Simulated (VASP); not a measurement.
# What LDA and r²SCAN cost for TiAl16

The system is a slab of composition TiAl16. A run at the r²SCAN level (17 atoms, 5×5×1 k mesh) needed 28 min in VASP, with 1 MPI rank on an AMD EPYC (Zen 5).

Cell: 17 atoms, edges of 5.728, 5.728 and 20.015 Å, angles of 90°, 90° and 60°. Single point with forces and stress, run with VASP 6.6.1. Settings: plane waves to 440 eV with PAW (Al, Ti_sv); a 5×5×1 k mesh; no spin polarisation. r²SCAN took 28 min with 1 MPI rank on an AMD EPYC (Zen 5). Result: no gap, largest force 0.052 eV/Å.

The time of r²SCAN includes a first step with PBE, which took 7.0 min.

Another structure of this composition: 17 atoms, edges of 8.100, 5.728 and 16.296 Å, angles of 90°. Single point with forces and stress, run with VASP 6.6.1. Settings: plane waves to 520 eV with PAW (Al, Ti_sv); a 2×3×1 k mesh; no spin polarisation. LDA took 3.8 min with 1 MPI rank on an Intel Xeon 6975P-C (Granite Rapids). Result: no gap, largest force 0.285 eV/Å.

A busy host probably lengthened the run of LDA.

Each step of the r²SCAN run was launched with `mpirun -np 1 vasp_std > vasp.out`.

Times are wall-clock times, each measured once on a shared host, where other jobs can slow it. Results belong to these settings; their convergence is not shown here.
